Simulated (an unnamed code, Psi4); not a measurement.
MoNH2S2Cl: results and run times by method

MoNH2S2Cl (SMILES [NH2][Mo](=[S])(=[S])[Cl]) has 7 atoms, and is taken here as neutral and with spin multiplicity 1. A run at the CCSD(T)/def2-TZVPP level (241 basis functions) finished in 5.2 min in the unnamed code, on 4 threads of an Arm Neoverse V1.

Neighbour distances: Mo–Cl 2.25 Å, Mo–S 2.09 Å, Mo–N 1.90 Å, N–H 1.01 Å. Single points, computed with the unnamed code. Settings: core potential. Each run used 4 threads of an Arm Neoverse V1.

Method     Basis                       Energy (hartree)  Correlation energy (hartree)  HOMO–LUMO gap (eV)  Dipole (D)  Wall time  Notes
BLYP-D4    def2-TZVPP (241 functions)  −1381.00684       –                             2.34                –           3.8 s
revPBE-D4  def2-TZVPP (241 functions)  −1380.86038       –                             2.37                –           3.2 s
B97M-V     def2-TZVPP (241 functions)  −1380.68315       –                             2.72                –           14 s
r²SCAN-D4  def2-TZVPP (241 functions)  −1380.94622       –                             2.61                3.48        9.0 s      also forces
BHLYP-D4   def2-TZVPP (241 functions)  −1380.82344       –                             5.83                –           6.0 s
HSE06-D4   def2-TZVPP (241 functions)  −1380.47675       –                             3.33                –           6.0 s
PBE0-D4    def2-TZVPP (241 functions)  −1380.50169       –                             4.09                –           5.5 s
B2PLYP     def2-TZVPP (241 functions)  −1380.51092       –                             –                   –           11 s       16 frozen orbitals
MP2        def2-QZVPP (408 functions)  −1379.41322       −1.50647                      –                   –           31 s       16 frozen orbitals
RPA@PBE    def2-TZVPP (241 functions)  −1379.79116       −2.00475                      –                   –           7.5 s      16 frozen orbitals
CCSD(T)    def2-TZVPP (241 functions)  −1379.29069       −1.42658                      –                   –           5.2 min    16 frozen orbitals

At the same numerical settings on the same kind of machine, B2PLYP/def2-TZVPP took about 2.8 times as long as BLYP-D4/def2-TZVPP, RPA@PBE/def2-TZVPP about 2.0 times and CCSD(T)/def2-TZVPP about 83 times. No ratio to BLYP-D4/def2-TZVPP is drawn for r²SCAN-D4/def2-TZVPP or MP2/def2-QZVPP, since the runs differ in settings.

Neighbour distances: Mo–Cl 2.25 Å, Mo–S 2.09 Å, Mo–N 1.90 Å, N–H 1.01 Å. Single points, computed with Psi4 1.11. Settings: density fitting; core potential.

Method     Basis                       Energy (hartree)  Correlation energy (hartree)  HOMO–LUMO gap (eV)  Dipole (D)  Notes
PBE-D4     def2-TZVPP (241 functions)  −1380.47447       –                             2.37                3.40
r²SCAN-D4  def2-TZVPP (241 functions)  −1380.94620       –                             2.61                3.48
ωB97M-V    def2-TZVPP (241 functions)  −1380.80218       –                             8.01                3.38
MP2        def2-QZVPP (408 functions)  −1379.41284       −1.50622                      –                   –           16 frozen orbitals; density fitting for correlation

No ratio to PBE-D4/def2-TZVPP is drawn for r²SCAN-D4/def2-TZVPP, ωB97M-V/def2-TZVPP or MP2/def2-QZVPP, since the runs differ in hardware or settings.

The CCSD(T)/def2-TZVPP run was launched with:
    dft run in.yaml --threads 4 --pin off --events-out ev --progress --plain --max-ram 10444MiB

Each time is the wall time of a single run on a shared host, where other jobs can slow it. The times of the unnamed code are those of a development build of December 2026. Unless noted, its times include a search for a lower state from other starts. Results belong to these settings; their convergence is not shown here.
